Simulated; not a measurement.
# C8H19AlO2 at 3 levels of theory: results, times and hardware

C8H19AlO2 has 30 atoms, and is taken here as neutral and with spin multiplicity 3, which need not be its ground state. A run at the PBE0-D4/def2-TZVP level (461 basis functions) took 81 s, on 4 threads of an Intel Xeon Platinum 8488C (Sapphire Rapids). Every run below took under five minutes.

Neighbour distances include: Al–O 2.12 to 2.15 Å, C–O 1.44 to 1.45 Å, C–C 1.53 to 1.55 Å, Al–H 1.62 to 1.63 Å. Single points, run with an electronic-structure code. Settings: def2-TZVP (461 functions); unrestricted; no search from other starts. Hardware for each run: 4 threads of an Intel Xeon Platinum 8488C (Sapphire Rapids).
- PBE-D4 (started from an earlier run): 18 s; energy −708.38042 hartree
- r²SCAN-D4 (started from an earlier run): 74 s; energy −708.79038 hartree
- PBE0-D4: 81 s; energy −708.43158 hartree

No ratio to PBE-D4 is drawn for r²SCAN-D4 or PBE0-D4, because of different settings or a start from an earlier run.

The PBE0-D4 run was launched with `dft run in.yaml --threads 4 --pin off --events-out ev --progress --plain --max-ram 6963MiB`.

Each time is the wall time of a single run on a shared host, where other jobs can slow it. The program was a development build of December 2026, and later builds may differ in speed. Results belong to these settings; their convergence is not shown here.
